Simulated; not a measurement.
# The cost of calculations on C4H5GaN2

C4H5GaN2 (SMILES [CH3][GaH][CH](C#N)C#N) has 12 atoms, and is taken here as neutral and with spin multiplicity 1. A run at the CCSD(T)/def2-SVP level (141 basis functions) finished in 78 s, on 2 threads of an Intel Xeon at 2.5 GHz (Skylake/Cascade Lake). Every run below took under five minutes.

Neighbour distances include: Ga–C 1.94 to 2.07 Å, C–N 1.17 Å, C–C 1.45 Å, Ga–H 1.56 Å. Single points, computed with an electronic-structure code. Each run used 2 threads of an Intel Xeon at 2.5 GHz (Skylake/Cascade Lake).

| Method | Basis | Energy (hartree) | Correlation energy (hartree) | Wall time | Notes |
| --- | --- | --- | --- | --- | --- |
| MP2 | def2-TZVPP (304 functions) | −2187.84524 | −1.24483 | 34 s | 15 frozen orbitals |
| CCSD(T) | def2-SVP (141 functions) | −2187.16742 | −1.11769 | 78 s | 15 frozen orbitals |

No ratio is drawn from the two times, since the runs differ in settings.

Another geometry was used too. Neighbour distances include: Ga–C 2.02 to 2.13 Å, C–N 1.15 Å, C–C 1.43 Å, Ga–H 1.59 Å. Single point, run with an electronic-structure code. Settings: def2-SVP (141 functions); no search from other starts. r²SCAN-D4 took 7.2 s on 2 threads of an Intel Xeon at 2.5 GHz (Skylake/Cascade Lake). Result: energy −2189.13218 hartree, HOMO–LUMO gap 4.58 eV.

The CCSD(T)/def2-SVP run was launched with `dft run input.yaml --threads 2 --pin off --max-ram 5220MiB --events-out events.jsonl --progress --plain --runs-dir runs`.

Each time is the wall time of a single run on a host shared with other jobs, which makes it rough. The times of the program are those of a development build of December 2026. Unless noted, its times include a search for a lower state from other starts. Results belong to these settings; their convergence is not shown here.
